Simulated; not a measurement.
# What PBE and r²SCAN cost for NiSbSe

The system is a crystal of composition NiSbSe. A run at the r²SCAN level (12 atoms, 6×6×6 k mesh) finished in 10 min, on 1 thread of an Arm Neoverse V1, building on an earlier run.

Starting cell: 12 atoms, space group P2_13, edges of 6.087 Å, angles of 90°, 18.79 Å³ per atom. Relaxation of the atoms, run with an electronic-structure code. Further output: fields on a grid. Settings: plane waves to 420 eV with PAW; a 6×6×6 k mesh; no spin polarisation. PBE took 2.7 min on 2 threads of an Arm Neoverse V2. Result: no gap.

Another cell: 12 atoms, space group P2_13, edges of 6.114 Å, angles of 90°, 19.05 Å³ per atom. Single point with forces, stress, bands on a path, DOS, Bader charges, populations and fields on a grid, computed with an electronic-structure code. Settings: plane waves to 500 eV with PAW; a 6×6×6 k mesh; no spin polarisation; started from an earlier run. r²SCAN took 10 min on 1 thread of an Arm Neoverse V1. Result: no gap, pressure −0.4 GPa, largest force 0.350 eV/Å.

The r²SCAN run was launched with `dft run input.yaml --threads 1 --pin off --max-ram 2560MiB --backend cpu --events-out ev --progress --plain --runs-dir out`.

Each time is the wall time of a single run on a shared host, where other jobs can slow it. The times of the program are those of a development build of December 2026. The results hold for the settings shown, and need not be converged.
